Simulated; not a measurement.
# Timings for BSiH4Se: r²SCAN, CCSD(T) and more

BSiH4Se (SMILES B=[Se+][SiH3]) has 7 atoms, and is taken here with a charge of +1 and with spin multiplicity 1. A run at the CCSD(T)/def2-TZVP level (140 basis functions) finished in 11 s, on 1 thread of an Intel Xeon 6975P-C (Granite Rapids). Every run below took under a minute.

Neighbour distances: Si–Se 2.47 Å, B–Se 1.79 Å, Si–H 1.47 to 1.48 Å, B–H 1.18 Å. Single points, computed with an electronic-structure code. Each one ran with 1 thread of an Intel Xeon 6975P-C (Granite Rapids).

| Method | Basis | Energy (hartree) | Correlation energy (hartree) | HOMO–LUMO gap (eV) | Wall time | Notes |
| --- | --- | --- | --- | --- | --- | --- |
| PBE0 | def2-TZVPD (173 functions) | −2717.57159 | – | 5.99 | 4.5 s | also forces |
| CCSD(T) | def2-TZVP (140 functions) | −2716.05738 | −0.51603 | – | 11 s | 15 frozen orbitals |

No cost ratio is given, since the runs differ in settings.

Another geometry was used too. Neighbour distances: Si–Se 2.57 Å, B–Se 1.71 Å, Si–H 1.46 Å, B–H 1.15 Å. Single point, run with an electronic-structure code. Settings: def2-SVP (84 functions); no search from other starts. r²SCAN-D4 took 1.0 s on 1 thread of an Intel Xeon 6975P-C (Granite Rapids). Result: energy −2717.52821 hartree.

The CCSD(T)/def2-TZVP run was launched with `dft run input.yaml --threads 1 --pin off --max-ram 2610MiB --events-out events.jsonl --progress --plain --runs-dir runs`.

Times are wall-clock times, each measured once on a host shared with other jobs, which makes it rough. The program was a development build of December 2026, and later builds may differ in speed. Unless noted, its times include a search for a lower state from other starts. Results belong to these settings; their convergence is not shown here.
